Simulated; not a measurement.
How long does CCSD(T) take for BSiNH?

BSiNH has 4 atoms, and is taken here as neutral and with spin multiplicity 4, which need not be its ground state. A run at the CCSD(T)/def2-QZVPP level (214 basis functions) finished in 48 s, on 4 threads of an Arm Neoverse V1. Every run below took under five minutes.

Neighbour distances: Si–N 1.71 Å, B–N 1.26 Å, Si–H 1.53 Å. Single points, computed with an electronic-structure code. Settings: unrestricted.

Method    Basis                       Energy (hartree)  Correlation energy (hartree)  Wall time  Hardware                                            Notes
LDA       cc-pVDZ (51 functions)      −367.64036        –                             0.69 s     1 thread, Arm Neoverse V1
PBE       cc-pVDZ (51 functions)      −369.28636        –                             1.3 s      1 thread, Arm Neoverse V1
r²SCAN    cc-pVDZ (51 functions)      −369.47361        –                             3.4 s      1 thread, Arm Neoverse V1
HF        cc-pVDZ (51 functions)      −368.53653        –                             0.57 s     1 thread, Arm Neoverse V1
B3LYP     cc-pVDZ (51 functions)      −369.55644        –                             1.8 s      1 thread, Arm Neoverse V1
PBE0      cc-pVDZ (51 functions)      −369.31621        –                             1.9 s      1 thread, Arm Neoverse V1
ωB97M-V   cc-pVDZ (51 functions)      −369.48018        –                             8.5 s      1 thread, Arm Neoverse V1
B2PLYP    cc-pVDZ (51 functions)      −369.32942        –                             3.4 s      1 thread, Arm Neoverse V1                           7 frozen orbitals
RPA@PBE   cc-pVDZ (51 functions)      −368.98025        −0.47797                      2.5 s      1 thread, Arm Neoverse V1                           7 frozen orbitals
CCSD(T)   cc-pVDZ (51 functions)      −368.84412        −0.30759                      6.5 s      1 thread, Arm Neoverse V1                           7 frozen orbitals
CCSD(T)   def2-TZVPP (118 functions)  −368.94627        −0.37177                      10 s       1 × NVIDIA H100 + 2 threads, AMD EPYC 7R13 (Zen 3)  7 frozen orbitals
CCSD(T)   def2-QZVPP (214 functions)  −368.98104        −0.39426                      48 s       4 threads, Arm Neoverse V1                          7 frozen orbitals
CCSDT(Q)  cc-pVDZ (51 functions)      −368.84691        −0.31037                      66 s       1 thread, Arm Neoverse V1                           7 frozen orbitals

No ratio to PBE/cc-pVDZ is drawn for the higher levels, because of different hardware or settings or searches for a lower state. CCSDT(Q)/cc-pVDZ lies 2.79 millihartree below CCSD(T)/cc-pVDZ.

The CCSD(T)/def2-QZVPP run was launched with:
    dft run in.yaml --threads 4 --pin off --events-out ev --progress --plain --max-ram 9574MiB

Times are wall-clock times, each measured once on a shared host, where other jobs can slow it. Other jobs may have used the GPU too. The program was a development build of December 2026, and later builds may differ in speed. Unless noted, its times include a search for a lower state from other starts. The results hold for the settings shown, and need not be converged.
